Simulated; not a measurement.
# How long does r²SCAN take for CoNiGe4?

The system is a crystal of composition CoNiGe4. A run at the r²SCAN level (12 atoms, 8×8×8 k mesh) finished in 2.4 min, on 4 threads of an AMD EPYC 9R45 (Zen 5). Every run below took under five minutes.

Cell: 12 atoms, space group Aea2, edges of 5.722, 6.175 and 6.175 Å, angles of 55.2°, 90° and 90°, 14.94 Å³ per atom. Single points with forces and stress, computed with an electronic-structure code. Settings: no spin polarisation.

| Method | Basis | k mesh | Gap (eV) | Pressure (GPa) | Largest force (eV/Å) | Wall time | Hardware | Notes |
| --- | --- | --- | --- | --- | --- | --- | --- | --- |
| PBE | PAW, 420 eV | 4×4×4 | none | −0.4 | 0.029 | 2.9 s | 4 threads, AMD EPYC 9R45 (Zen 5) |  |
| PBEsol | PAW, 420 eV | 8×8×8 | none | −5.7 | 0.062 | 4.1 min | 4 threads, Arm Neoverse V2 | also bands on a path, DOS, populations and fields on a grid |
| r²SCAN | PAW, 500 eV | 8×8×8 | none | −4.6 | 0.077 | 2.4 min | 4 threads, AMD EPYC 9R45 (Zen 5) | also bands on a path, DOS, populations and fields on a grid |

No ratio to PBE is drawn for r²SCAN, since the runs differ in settings.

The r²SCAN run was launched with `dft run input.yaml --threads 4 --pin off --max-ram 8192MiB --backend cpu --events-out ev --progress --plain --runs-dir out`.

Times are wall-clock times, each measured once on a shared host, where other jobs can slow it. The program was a development build of December 2026, and later builds may differ in speed. The results hold for the settings shown, and need not be converged.
